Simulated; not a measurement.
# What PBE and CCSD(T) cost for Si2HOCl

Si2HOCl has 5 atoms, and is taken here as neutral and with spin multiplicity 1. A run at the CCSD(T)/def2-TZVPP level (171 basis functions) needed 18 s, on 2 threads of an Intel Xeon Platinum 8488C (Sapphire Rapids).

Neighbour distances: Si–Cl 2.05 Å, Si–Si 2.26 Å, Si–O 1.67 to 1.71 Å, Si–H 1.48 Å. Single points, run with an electronic-structure code. Settings: def2-TZVPP (171 functions). Each run used 2 threads of an Intel Xeon Platinum 8488C (Sapphire Rapids).

| Method | Energy (hartree) | Correlation energy (hartree) | HOMO–LUMO gap (eV) | Wall time | Notes |
| --- | --- | --- | --- | --- | --- |
| PBE-D4 | −1114.58018 | – | – | 1.2 s |  |
| r²SCAN-D4 | −1115.01307 | – | – | 2.5 s |  |
| B3LYP-D4 | −1115.19265 | – | – | 2.0 s |  |
| PBE0-D4 | −1114.66110 | – | 3.65 | 1.9 s |  |
| ωB97M-V | −1115.05939 | – | – | 5.5 s |  |
| CCSD(T) | −1113.62202 | −0.69550 | – | 18 s | 16 frozen orbitals |

On like hardware and at like settings, r²SCAN-D4 took about 2.1 times as long as PBE-D4, ωB97M-V about 4.6 times and CCSD(T) about 15 times.

The CCSD(T) run was launched with `dft run in.yaml --threads 2 --pin off --events-out ev --progress --plain --max-ram 4352MiB`.

Times are wall-clock times, each measured once on a host shared with other jobs, which makes it rough. The program was a development build of December 2026, and later builds may differ in speed. Unless noted, its times include a search for a lower state from other starts. Results belong to these settings; their convergence is not shown here.
